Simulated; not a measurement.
# Si2OCl2 at 4 levels of theory: results, times and hardware

Si2OCl2 (SMILES Cl[Si]1(Cl)O[Si]1) has 5 atoms, and is taken here as neutral and with spin multiplicity 1. A run at the MP2/def2-TZVPP level (199 basis functions) needed 10 s, on 1 thread of an Intel Xeon Platinum 8259CL (Cascade Lake).

Neighbour distances: Si–Cl 2.06 Å, Si–Si 2.27 Å, Si–O 1.70 to 1.73 Å. Single points, computed with an electronic-structure code. Hardware for each run: 1 thread of an Intel Xeon Platinum 8259CL (Cascade Lake).
- PBE0 (def2-TZVPD, 218 functions; also forces): 18 s; energy −1574.18180 hartree, HOMO–LUMO gap 3.67 eV, dipole 2.43 D
- MP2 (def2-TZVPP, 199 functions; 21 frozen orbitals): 10 s; energy −1572.72678 hartree, correlation energy −0.81380 hartree
- CCSD(T) (def2-SVP, 86 functions; 21 frozen orbitals): 6.3 s; energy −1571.95271 hartree, correlation energy −0.66996 hartree

No ratio to PBE0/def2-TZVPD is drawn for MP2/def2-TZVPP or CCSD(T)/def2-SVP, since the runs differ in settings.

Another geometry was used too. Neighbour distances: Si–Cl 2.03 Å, Si–Si 2.28 Å, Si–O 1.61 to 1.85 Å. Single point, run with an electronic-structure code. Settings: def2-SVP (86 functions); no search from other starts. r²SCAN-D4 took 2.5 s on 1 thread of an Intel Xeon Platinum 8259CL (Cascade Lake). Result: energy −1574.03110 hartree, HOMO–LUMO gap 2.46 eV.

The MP2/def2-TZVPP run was launched with `dft run input.yaml --threads 1 --pin off --max-ram 2610MiB --events-out events.jsonl --progress --plain --runs-dir runs`.

Each time is the wall time of a single run on a shared host, where other jobs can slow it. The times of the program are those of a development build of December 2026. Unless noted, its times include a search for a lower state from other starts. The results hold for the settings shown, and need not be converged.
